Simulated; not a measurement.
# What PBE and CCSD(T) cost for HfO2

HfO2 has 3 atoms, and is taken here with a charge of −1 and with spin multiplicity 2. A run at the CCSD(T)/def2-TZVPD level (123 basis functions) needed 8.0 s, on 4 threads of an Arm Neoverse V2, building on an earlier run. Every run below took under ten seconds.

Neighbour distances: Hf–O 1.79 Å. Single points, computed with an electronic-structure code. Settings: def2-TZVPD (123 functions); unrestricted; core potential. Each one ran with 4 threads of an Arm Neoverse V2.
- PBE-D4 (no search from other starts; started from an earlier run): 1.4 s; energy −198.51392 hartree
- r²SCAN-D4 (no search from other starts; started from an earlier run): 3.1 s; energy −198.58302 hartree
- PBE0-D4: 1.5 s; energy −198.45384 hartree
- CCSD(T) (2 frozen orbitals; no search from other starts; started from an earlier run): 8.0 s; energy −198.12300 hartree, correlation energy −0.80047 hartree

No ratio to PBE-D4 is drawn for r²SCAN-D4, PBE0-D4 or CCSD(T), because of different settings or a start from an earlier run. The highest filled level lies above zero in at least one run, where the extra charge is then held only by the finite basis.

The CCSD(T) run was launched with `dft run in.yaml --threads 4 --pin off --events-out ev --progress --plain --max-ram 3916MiB`.

Each time is the wall time of a single run on a host shared with other jobs, which makes it rough. The program was a development build of December 2026, and later builds may differ in speed. Unless noted, its times include a search for a lower state from other starts. The results hold for the settings shown, and need not be converged.
